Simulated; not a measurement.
C2H4Ca at 2 levels of theory: results, times and hardware

C2H4Ca has 7 atoms, and is taken here as neutral and with spin multiplicity 1. A run at the CCSD(T)/def2-TZVPP level (154 basis functions) finished in 32 s, on 1 thread of an Intel Xeon Platinum 8375C (Ice Lake).

Neighbour distances: Ca–C 2.31 to 2.65 Å, C–C 1.35 Å, Ca–H 2.03 to 2.35 Å, C–H 1.10 to 1.12 Å. Single points, computed with an electronic-structure code. Hardware for each run: 1 thread of an Intel Xeon Platinum 8375C (Ice Lake).

Method   Basis                       Energy (hartree)  Correlation energy (hartree)  HOMO–LUMO gap (eV)  Dipole (D)  Wall time  Notes
PBE0     def2-TZVPD (146 functions)  −755.87537        –                             4.32                4.28        4.8 s      also forces
CCSD(T)  def2-TZVPP (154 functions)  −755.38618        −0.61135                      –                   –           32 s       7 frozen orbitals

No ratio is drawn from the two times, since the runs differ in settings.

The CCSD(T)/def2-TZVPP run was launched with:
    dft run input.yaml --threads 1 --pin off --max-ram 2610MiB --events-out events.jsonl --progress --plain --runs-dir runs

Times are wall-clock times, each measured once on a shared host, where other jobs can slow it. The program was a development build of December 2026, and later builds may differ in speed. Unless noted, its times include a search for a lower state from other starts. Results belong to these settings; their convergence is not shown here.
